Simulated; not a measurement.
How long does CCSD(T) take for CH2FGaSe?

CH2FGaSe (SMILES F[CH]1[GaH][Se]1) has 6 atoms, and is taken here as neutral and with spin multiplicity 1. A run at the CCSD(T)/def2-TZVPP level (186 basis functions) finished in 81 s, on 4 threads of an Arm Neoverse V2. Every run below took under five minutes.

Neighbour distances include: Ga–Se 2.29 Å, C–Se 2.03 Å, Ga–C 1.95 Å, C–F 1.37 Å. Single points, computed with an electronic-structure code. Each one ran with 4 threads of an Arm Neoverse V2.

Method      Basis                       Energy (hartree)  Correlation energy (hartree)  HOMO–LUMO gap (eV)  Dipole (D)  Wall time  Notes
BLYP-D4     def2-TZVPP (186 functions)  −4465.69332       –                             3.18                –           1.7 s
revPBE-D4   def2-TZVPP (186 functions)  −4465.23152       –                             3.28                –           1.6 s
B97M-V      def2-TZVPP (186 functions)  −4464.75337       –                             3.55                –           8.0 s
r²SCAN-D4   def2-TZVPP (186 functions)  −4465.51435       –                             3.67                2.54        4.3 s      also forces
HSE06-D4    def2-TZVPP (186 functions)  −4464.91960       –                             4.30                –           2.8 s
PBE0-D4     def2-TZVPP (186 functions)  −4464.92308       –                             5.06                –           2.6 s
r²SCANh-D4  def2-TZVPP (186 functions)  −4465.49125       –                             4.34                –           4.3 s
B2PLYP      def2-TZVPP (186 functions)  −4464.76429       –                             –                   –           4.4 s      20 frozen orbitals
MP2         def2-QZVPP (352 functions)  −4463.17312       −1.49323                      –                   –           15 s       20 frozen orbitals
RPA@PBE     def2-TZVPP (186 functions)  −4462.89058       −1.37997                      –                   –           3.6 s      20 frozen orbitals
CCSD(T)     def2-TZVPP (186 functions)  −4462.53761       −0.95083                      –                   –           81 s       20 frozen orbitals

With matching settings and hardware, B2PLYP/def2-TZVPP took about 2.6 times as long as BLYP-D4/def2-TZVPP, RPA@PBE/def2-TZVPP about 2.1 times and CCSD(T)/def2-TZVPP about 49 times. No ratio to BLYP-D4/def2-TZVPP is drawn for r²SCAN-D4/def2-TZVPP or MP2/def2-QZVPP, since the runs differ in settings.

The CCSD(T)/def2-TZVPP run was launched with:
    dft run in.yaml --threads 4 --pin off --events-out ev --progress --plain --max-ram 10444MiB

Times are wall-clock times, each measured once on a shared host, where other jobs can slow it. The program was a development build of December 2026, and later builds may differ in speed. Unless noted, its times include a search for a lower state from other starts. Results belong to these settings; their convergence is not shown here.
